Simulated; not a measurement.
# The cost of calculations on Cu5Te

Cu5Te has 6 atoms, and is taken here with a charge of +1 and with spin multiplicity 1. A run at the PBE0-D4/def2-TZVP level (275 basis functions) took 20 s, on 4 threads of an Arm Neoverse V1. Every run below took under a minute.

Neighbour distances: Cu–Te 2.52 to 2.58 Å, Cu–Cu 2.35 to 2.49 Å. Single points, computed with an electronic-structure code. Settings: def2-TZVP (275 functions); no search from other starts; core potential. Each one ran with 4 threads of an Arm Neoverse V1.

| Method | Energy (hartree) | HOMO–LUMO gap (eV) | Wall time | Notes |
| --- | --- | --- | --- | --- |
| PBE-D4 | −8469.41655 | 0.82 | 9.5 s | started from an earlier run |
| B97M-V | −8468.89298 | 0.96 | 36 s | started from an earlier run |
| PBE0-D4 | −8469.38405 | 2.35 | 20 s |  |

No ratio to PBE-D4 is drawn for B97M-V or PBE0-D4, because of different settings or a start from an earlier run.

The PBE0-D4 run was launched with `dft run in.yaml --threads 4 --pin off --events-out ev --progress --plain --max-ram 4787MiB`.

Each time is the wall time of a single run on a shared host, where other jobs can slow it. The times of the program are those of a development build of December 2026. Results belong to these settings; their convergence is not shown here.
